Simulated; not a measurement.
GeSiH5O2F: results and run times by method

GeSiH5O2F (SMILES O[SiH](F)[O][GeH3]) has 10 atoms, and is taken here as neutral and with spin multiplicity 1. A run at the CCSD(T)/def2-TZVPP level (253 basis functions) finished in 2.2 min, on 4 threads of an Intel Xeon Platinum 8581C (Emerald Rapids). Every run below took under five minutes.

Neighbour distances include: Ge–O 1.79 Å, Si–F 1.60 Å, Si–O 1.60 to 1.63 Å, Ge–H 1.53 Å. Single points, computed with an electronic-structure code. Each one ran with 4 threads of an Intel Xeon Platinum 8581C (Emerald Rapids).

Method        Basis                       Energy (hartree)  Correlation energy (hartree)  HOMO–LUMO gap (eV)  Dipole (D)  Wall time  Notes
LDA           def2-TZVPP (253 functions)  −2614.05417       –                             6.58                –           1.0 s
revPBE-D4     def2-TZVPP (253 functions)  −2619.81054       –                             6.83                –           1.4 s
B97M-V        def2-TZVPP (253 functions)  −2619.57069       –                             7.42                –           4.8 s
r²SCAN-D4     def2-TZVPP (253 functions)  −2619.96553       –                             7.48                1.37        2.8 s      also forces
CAM-B3LYP-D4  def2-TZVPP (253 functions)  −2620.18336       –                             11.56               –           3.0 s
HSE06-D4      def2-TZVPP (253 functions)  −2619.45447       –                             8.37                –           2.8 s
PBE0-D4       def2-TZVPP (253 functions)  −2619.47185       –                             9.15                –           2.4 s
B2PLYP        def2-TZVPP (253 functions)  −2619.47874       –                             –                   –           4.1 s      17 frozen orbitals
MP2           def2-QZVPP (480 functions)  −2618.21492       −1.43694                      –                   –           18 s       17 frozen orbitals
RPA@PBE       def2-TZVPP (253 functions)  −2618.34550       −1.71690                      –                   –           3.9 s      17 frozen orbitals
CCSD(T)       def2-TZVPP (253 functions)  −2617.87166       −1.15866                      –                   –           2.2 min    17 frozen orbitals

At the same numerical settings on the same kind of machine, B2PLYP/def2-TZVPP took about 4.1 times as long as LDA/def2-TZVPP, RPA@PBE/def2-TZVPP about 3.9 times and CCSD(T)/def2-TZVPP about 130 times. No ratio to LDA/def2-TZVPP is drawn for r²SCAN-D4/def2-TZVPP or MP2/def2-QZVPP, since the runs differ in settings.

Another geometry was used too. Neighbour distances include: Ge–O 1.79 Å, Si–F 1.60 Å, Si–O 1.60 to 1.63 Å, Ge–H 1.53 to 1.54 Å. Single points, run with an electronic-structure code.

Method   Basis                       Energy (hartree)  Correlation energy (hartree)  HOMO–LUMO gap (eV)  Dipole (D)  Wall time  Hardware                                            Notes
PBE-D4   def2-TZVPP (253 functions)  −2619.38462       –                             6.75                1.34        4.0 s      2 threads, AMD EPYC 7R13 (Zen 3)                    also forces
MP2      def2-QZVPP (480 functions)  −2618.21491       −1.43695                      –                   –           16 s       1 × NVIDIA H100 + 2 threads, AMD EPYC 7R13 (Zen 3)  17 frozen orbitals
CCSD(T)  def2-TZVPP (253 functions)  −2617.87166       −1.15868                      –                   –           16 s       1 × NVIDIA H100 + 2 threads, AMD EPYC 7R13 (Zen 3)  17 frozen orbitals

No ratio to PBE-D4/def2-TZVPP is drawn for MP2/def2-QZVPP or CCSD(T)/def2-TZVPP, since the runs differ in hardware and settings.

Neighbour distances at the start include: Ge–O 1.74 Å, Si–F 1.61 Å, Si–O 1.60 to 1.62 Å, Ge–H 1.50 Å. Geometry optimisation, run with an electronic-structure code. Settings: def2-TZVP (208 functions). PBE0-D4 took 98 s on one NVIDIA H100 GPU and 2 threads of an AMD EPYC 7R13 (Zen 3). Result: energy −2619.46874 hartree, dipole 2.30 D.

A busy host probably lengthened the run of PBE0-D4.

The CCSD(T)/def2-TZVPP (CPU) run was launched with:
    dft run in.yaml --threads 4 --pin off --events-out ev --progress --plain --max-ram 10444MiB

Times are wall-clock times, each measured once on a host shared with other jobs, which makes it rough. Other jobs may have used the GPU too. The times of the program are those of a development build of December 2026. Unless noted, its times include a search for a lower state from other starts. The results hold for the settings shown, and need not be converged.
